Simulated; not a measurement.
# Timings for BSbHO: HF and r²SCAN

BSbHO has 4 atoms, and is taken here with a charge of −1 and with spin multiplicity 3, which need not be its ground state. A run at the r²SCAN-D4/def2-SVPD level (83 basis functions) took 3.6 s, on 1 thread of an Arm Neoverse V2. Every run below took under ten seconds.

Neighbour distances: B–Sb 2.11 Å, B–O 1.21 Å. No bond of normal length joins BSbO and H, which come within 2.67 Å. Single points, run with an electronic-structure code. Settings: unrestricted. Each run used 1 thread of an Arm Neoverse V2.
- r²SCAN-D4 (def2-SVPD, 83 functions; no search from other starts; core potential): 3.6 s; energy −340.90920 hartree
- HF (STO-3G, 38 functions): 1.1 s; energy −6349.97842 hartree

No ratio is drawn from the two times, since the runs differ in settings.

The r²SCAN-D4/def2-SVPD run was launched with `dft run input.yaml --threads 1 --pin off --max-ram 2610MiB --events-out events.jsonl --progress --plain --runs-dir runs`.

Times are wall-clock times, each measured once on a shared host, where other jobs can slow it. The program was a development build of December 2026, and later builds may differ in speed. Unless noted, its times include a search for a lower state from other starts. The results hold for the settings shown, and need not be converged.
